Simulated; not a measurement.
# ScSi71N95 at 2 levels of theory: results, times and hardware

The system is a supercell of composition ScSi71N95 with a charge of +2 per cell. A run at the r²SCAN level (167 atoms, 1×1×1 k mesh) took 1.7 min, on 8 threads of an AMD EPYC 7R43 (Zen 3). Every run below took under five minutes.

Cell: 167 atoms, edges of 13.273, 13.273 and 11.705 Å, angles of 90°, 90° and 120°, 10.69 Å³ per atom. Single points with forces, computed with an electronic-structure code. Settings: a 1×1×1 k mesh; spin-polarised; total moment held.
- PBE (plane waves to 420 eV with PAW (an earlier set); started from an earlier run): 31 s on 8 threads of an AMD EPYC 7R43 (Zen 3); gap 0.02 eV, largest force 0.017 eV/Å, net moment 2.00 μB
- r²SCAN (plane waves to 500 eV with PAW (an earlier set)): 1.7 min on 8 threads of an AMD EPYC 7R43 (Zen 3); gap 0.05 eV, largest force 0.360 eV/Å, net moment 2.00 μB
- r²SCAN (plane waves to 500 eV with PAW (an earlier set)): 7.6 s on one NVIDIA H100 GPU and 4 threads of an AMD EPYC 7R13 (Zen 3); gap 0.05 eV, largest force 0.360 eV/Å, net moment 2.00 μB

No ratio to PBE is drawn for r²SCAN (CPU) or r²SCAN (GPU), since the runs differ in hardware or settings.

The r²SCAN (CPU) run was launched with `dft run input.yaml --threads 8 --pin off --max-ram 19783MiB --backend cpu --events-out ev --progress --plain --runs-dir out`.

Each time is the wall time of a single run on a shared host, where other jobs can slow it. Other jobs may have used the GPU too. The program was a development build of December 2026, and later builds may differ in speed. With spin, its times can include a search for a lower state. Gaps lie between the cell's highest filled and lowest empty level on the k mesh. Results belong to these settings; their convergence is not shown here.
